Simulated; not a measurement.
The cost of calculations on C4H5F3O

C4H5F3O (SMILES C=C(C)OC(F)(F)F) has 13 atoms, and is taken here as neutral and with spin multiplicity 1. A run at the CCSD(T)/def2-SVP level (137 basis functions) finished in 30 s, on 4 threads of an Arm Neoverse V2.

Neighbour distances: C–F 1.33 to 1.35 Å, C–O 1.35 to 1.40 Å, C–C 1.34 to 1.49 Å, C–H 1.09 to 1.10 Å. Single points, run with an electronic-structure code. Each one ran with 4 threads of an Arm Neoverse V2.

Method   Basis                       Energy (hartree)  Correlation energy (hartree)  Wall time  Notes
MP2      def2-TZVPP (318 functions)  −529.40450        −1.62383                      6.9 s      8 frozen orbitals
CCSD(T)  def2-SVP (137 functions)    −528.48833        −1.34443                      30 s       8 frozen orbitals

No cost ratio is given, since the runs differ in settings.

Another geometry was used too. Neighbour distances: C–F 1.33 to 1.35 Å, C–O 1.31 to 1.42 Å, C–C 1.32 to 1.49 Å, C–H 1.07 to 1.09 Å. Single point, run with an electronic-structure code. Settings: def2-SVP (137 functions); no search from other starts. r²SCAN-D4 took 1.5 s on 4 threads of an Arm Neoverse V2. Result: energy −529.52603 hartree.

The CCSD(T)/def2-SVP run was launched with:
    dft run input.yaml --threads 4 --pin off --max-ram 7830MiB --events-out events.jsonl --progress --plain --runs-dir runs

Each time is the wall time of a single run on a shared host, where other jobs can slow it. The times of the program are those of a development build of December 2026. Unless noted, its times include a search for a lower state from other starts. The results hold for the settings shown, and need not be converged.
